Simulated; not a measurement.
# How long does CCSD(T) take for PNHO?

PNHO has 4 atoms, and is taken here as neutral and with spin multiplicity 2. A run at the CCSD(T)/def2-QZVPP level (214 basis functions) needed 7.3 min, on 4 threads of an Arm Neoverse V1. Every run below took under ten minutes.

Neighbour distances: P–N 1.67 Å, N–O 1.25 Å, N–H 1.03 Å. Single points, run with an electronic-structure code. Settings: unrestricted.

| Method | Basis | Energy (hartree) | Correlation energy (hartree) | Wall time | Hardware | Notes |
| --- | --- | --- | --- | --- | --- | --- |
| BLYP | def2-QZVPP (214 functions) | −471.89870 | – | 20 s | 1 thread, Arm Neoverse V1 |  |
| PBE | def2-QZVPP (214 functions) | −471.61958 | – | 17 s | 1 thread, Arm Neoverse V1 |  |
| B97M-V | def2-QZVPP (214 functions) | −471.77344 | – | 32 s | 1 thread, Arm Neoverse V1 |  |
| r²SCAN | def2-QZVPP (214 functions) | −471.81125 | – | 22 s | 1 thread, Arm Neoverse V1 |  |
| HF | def2-QZVPP (214 functions) | −470.61673 | – | 41 s | 1 thread, Arm Neoverse V1 |  |
| B3LYP | def2-QZVPP (214 functions) | −471.91801 | – | 15 s | 1 thread, Arm Neoverse V1 |  |
| PBE0 | def2-QZVPP (214 functions) | −471.62691 | – | 16 s | 1 thread, Arm Neoverse V1 |  |
| ωB97M-V | def2-QZVPP (214 functions) | −471.83204 | – | 43 s | 1 thread, Arm Neoverse V1 |  |
| B2PLYP | def2-QZVPP (214 functions) | −471.69119 | – | 52 s | 1 thread, Arm Neoverse V1 | 7 frozen orbitals |
| CCSD(T) | def2-TZVPP (118 functions) | −471.17881 | −0.57812 | 16 s | 1 × NVIDIA H100 + 2 threads, AMD EPYC 7R13 (Zen 3) | 7 frozen orbitals |
| CCSD(T) | def2-QZVPP (214 functions) | −471.23491 | −0.61818 | 7.3 min | 4 threads, Arm Neoverse V1 | 7 frozen orbitals |

No ratio to PBE/def2-QZVPP is drawn for the higher levels, because of different hardware or settings or searches for a lower state. ⟨S²⟩ of the unrestricted determinant reaches 1.61, against 0.75 for a pure spin state. The T1 diagnostic reaches 0.053, so coupled cluster is less dependable here than usual.

The CCSD(T)/def2-QZVPP run was launched with `dft run in.yaml --threads 4 --pin off --events-out ev --progress --plain --max-ram 9574MiB`.

Times are wall-clock times, each measured once on a host shared with other jobs, which makes it rough. Other jobs may have used the GPU too. The times of the program are those of a development build of December 2026. Unless noted, its times include a search for a lower state from other starts. Results belong to these settings; their convergence is not shown here.
